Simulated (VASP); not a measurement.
# What PBE and r²SCAN cost for NaCaScS3O12

The system is a periodic cell of composition NaCaScS3O12. A run at the r²SCAN level (36 atoms, 3×3×3 k mesh) took 5.3 min in VASP, on one NVIDIA H100 GPU and 4 MPI ranks on an AMD EPYC 7R13 (Zen 3).

Cell: 36 atoms, space group R3c, edges of 9.486 Å, angles of 56.4°, 15.39 Å³ per atom. Single points with forces, stress and field gradients, run with VASP 6.6.1. Settings: a 3×3×3 k mesh; no spin polarisation.
- PBE (plane waves to 840 eV with PAW (Ca_sv, Na_sv, O, S, Sc_sv)): 56 min with 1 MPI rank on an Intel Xeon; gap 3.85 eV, pressure −0.1 GPa, largest force 0.197 eV/Å
- r²SCAN (plane waves to 520 eV with PAW (Ca_sv, Na_pv, O, S, Sc_sv)): 5.3 min on one NVIDIA H100 GPU and 4 MPI ranks on an AMD EPYC 7R13 (Zen 3); gap 4.40 eV, pressure −3.8 GPa, largest force 0.758 eV/Å

No ratio is drawn from the two times, since the runs differ in hardware and settings. The time of r²SCAN includes a first step with PBE, which took 94 s. A busy host probably lengthened the run of r²SCAN.

Each step of the r²SCAN run was launched with `mpirun -np 4 vasp_std > vasp.out`.

Each time is the wall time of a single run on a host shared with other jobs, which makes it rough. Other jobs may have used the GPU too. Gaps are read on the k mesh, which can miss the band edges. Results belong to these settings; their convergence is not shown here.
